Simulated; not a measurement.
# Ru2Tl3 at 2 levels of theory: results, times and hardware

The system is a crystal of composition Ru2Tl3. A relaxation of cell and atoms at the r²SCAN level (5 atoms, 8×8×8 k mesh) took 6.1 min, on 1 thread of an Intel Xeon at 2.5 GHz (Skylake/Cascade Lake).

Starting cell: 5 atoms, space group I4/mmm, edges of 8.008 Å, angles of 156.2°, 156.2° and 33.9°, 16.71 Å³ per atom. Relaxation of cell and atoms, run with an electronic-structure code. Settings: plane waves to 500 eV with PAW; an 8×8×8 k mesh; no spin polarisation. r²SCAN took 6.1 min on 1 thread of an Intel Xeon at 2.5 GHz (Skylake/Cascade Lake). Result: relaxed volume 19.84 Å³/atom, no gap.

Starting cell: 5 atoms, space group I4/mmm, edges of 8.926 Å, angles of 158.6°, 158.6° and 30.5°, 18.99 Å³ per atom. Relaxation of cell and atoms, run with an electronic-structure code. Further output: fields on a grid. Settings: plane waves to 420 eV with PAW; a 16×16×16 k mesh; no spin polarisation. PBEsol took 3.5 min on 1 thread of an AMD EPYC 9R14 (Zen 4). Result: relaxed volume 19.10 Å³/atom, no gap.

The r²SCAN run was launched with `dft run input.yaml --threads 1 --pin off --max-ram 2560MiB --backend cpu --events-out ev --progress --plain --runs-dir out`.

Each time is the wall time of a single run on a shared host, where other jobs can slow it. The program was a development build of December 2026, and later builds may differ in speed. The results hold for the settings shown, and need not be converged.
